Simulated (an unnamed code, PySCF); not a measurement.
# Timings for CH9Ge2NO: PBE, MP2 and more

CH9Ge2NO (SMILES C[NH][GeH2][O][GeH3]) has 14 atoms, and is taken here as neutral and with spin multiplicity 1. A run at the MP2/def2-TZVPP level (315 basis functions) finished in the unnamed code, on 4 threads of an Arm Neoverse V2.

Neighbour distances include: Ge–O 1.74 Å, Ge–N 1.81 Å, C–N 1.45 Å, Ge–H 1.50 to 1.51 Å. TDDFT calculations with polarisability, computed with PySCF 2.14.0 (with in-house routines). Settings: density fitting. Hardware for each run: 1 thread of an Arm Neoverse V1.

| Method | Basis | Lowest singlet excitation (eV) | HOMO–LUMO gap (eV) | Wall time | Notes |
| --- | --- | --- | --- | --- | --- |
| PBE | 6-311G** (196 functions) | 4.61 | 4.53 | 34 s | 1 singlet and 5 triplets; Tamm–Dancoff |
| PBE0 | def2-SVPD (211 functions) | 5.65 | 6.77 | 44 s | 6 singlets and 2 triplets; also fields on a grid |

No cost ratio is given, since the runs differ in settings.

Another geometry was used too. Neighbour distances include: Ge–O 1.73 to 1.77 Å, Ge–N 1.81 Å, C–N 1.45 Å, Ge–H 1.50 to 1.51 Å. Single point, computed with the unnamed code. Settings: def2-TZVPP (315 functions), MP2 (21 frozen orbitals), on 4 threads of an Arm Neoverse V2. Result: energy −4324.41536 hartree, correlation energy −1.14754 hartree.

The MP2/def2-TZVPP run was launched with `dft run input.yaml --threads 4 --pin off --max-ram 10800MiB --backend cpu --events-out ev --progress --plain --runs-dir out`.

Times are wall-clock times, each measured once on a shared host, where other jobs can slow it. The results hold for the settings shown, and need not be converged.
